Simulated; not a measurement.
# How long does PBE0 take for AlSnSiH4F?

AlSnSiH4F (SMILES [F][Al+][SnH-][SiH3]) has 8 atoms, and is taken here as neutral and with spin multiplicity 3, which need not be its ground state. A run at the PBE0/def2-TZVPD level (218 basis functions) finished in 21 s, on 1 thread of an Intel Xeon 6975P-C (Granite Rapids). Every run below took under a minute.

Neighbour distances include: Sn–Si 2.77 Å, Al–Sn 2.61 Å, Al–F 1.68 Å, Sn–H 1.93 Å. Single point, computed with an electronic-structure code. Settings: def2-TZVPD (218 functions); unrestricted; core potential. PBE0 took 21 s on 1 thread of an Intel Xeon 6975P-C (Granite Rapids). Result: energy −848.17524 hartree.

Another geometry was used too. Neighbour distances include: Sn–Si 2.62 Å, Al–Sn 2.53 Å, Al–F 1.65 Å, Sn–H 1.81 Å. Single point, computed with an electronic-structure code. Settings: def2-SVP (96 functions); unrestricted; no search from other starts; core potential. r²SCAN-D4 took 4.2 s on 1 thread of an Intel Xeon 6975P-C (Granite Rapids). Result: energy −848.14337 hartree.

The PBE0/def2-TZVPD run was launched with `dft run input.yaml --threads 1 --pin off --max-ram 2610MiB --events-out events.jsonl --progress --plain --runs-dir runs`.

Each time is the wall time of a single run on a shared host, where other jobs can slow it. The times of the program are those of a development build of December 2026. Unless noted, its times include a search for a lower state from other starts. Results belong to these settings; their convergence is not shown here.
